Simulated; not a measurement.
# Be6S6: results and run times by method

Be6S6 has 12 atoms, and is taken here as neutral and with spin multiplicity 1. A run at the CCSD(T)/def2-SVP level (162 basis functions) took 77 s, on 4 threads of an Arm Neoverse V1, building on an earlier run. Every run below took under five minutes.

Neighbour distances: S–S 2.24 Å, Be–S 1.96 to 2.12 Å, Be–Be 2.18 to 2.37 Å. Single points, run with an electronic-structure code. Settings: no search from other starts; started from an earlier run. Each one ran with 4 threads of an Arm Neoverse V1.
- PBE-D4 (def2-TZVP, 336 functions; also forces): 12 s; energy −2477.06003 hartree, HOMO–LUMO gap 1.59 eV, dipole 2.78 D
- r²SCAN-D4 (def2-TZVP, 336 functions): 20 s; energy −2478.03081 hartree, HOMO–LUMO gap 1.96 eV
- BHLYP-D4 (def2-TZVP, 336 functions): 23 s; energy −2478.21085 hartree, HOMO–LUMO gap 4.93 eV
- CAM-B3LYP-D4 (def2-TZVP, 336 functions): 21 s; energy −2478.19651 hartree, HOMO–LUMO gap 5.38 eV
- PBE0-D4 (def2-TZVP, 336 functions): 27 s; energy −2477.28109 hartree, HOMO–LUMO gap 3.20 eV
- CCSD(T) (def2-SVP, 162 functions; 30 frozen orbitals): 77 s; energy −2473.67606 hartree, correlation energy −1.06168 hartree

No ratio to PBE-D4/def2-TZVP is drawn for the higher levels, since the runs differ in settings.

The CCSD(T)/def2-SVP run was launched with `dft run in.yaml --threads 4 --pin off --events-out ev --progress --plain --max-ram 4787MiB`.

Each time is the wall time of a single run on a shared host, where other jobs can slow it. The program was a development build of December 2026, and later builds may differ in speed. Results belong to these settings; their convergence is not shown here.
